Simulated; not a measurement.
The cost of calculations on C3H8BZn

C3H8BZn has 13 atoms, and is taken here with a charge of +1 and with spin multiplicity 1. A run at the r²SCAN-D4/def2-SVP level (127 basis functions) finished in 3.3 s, on 2 threads of an Arm Neoverse V1.

Neighbour distances include: Zn–C 2.21 Å, C–C 1.50 Å, B–C 1.56 Å, C–H 1.09 Å. Single points, computed with an electronic-structure code. Each one ran with 2 threads of an Arm Neoverse V1.

Method     Basis                     Energy (hartree)  Wall time  Notes
r²SCAN-D4  def2-SVP (127 functions)  −1922.58263       3.3 s      no search from other starts
HF         STO-3G (46 functions)     −1898.33112       1.3 s

No cost ratio is given, since the runs differ in settings.

The r²SCAN-D4/def2-SVP run was launched with:
    dft run input.yaml --threads 2 --pin off --max-ram 4350MiB --events-out events.jsonl --progress --plain --runs-dir runs

Each time is the wall time of a single run on a shared host, where other jobs can slow it. The times of the program are those of a development build of December 2026. Unless noted, its times include a search for a lower state from other starts. Results belong to these settings; their convergence is not shown here.
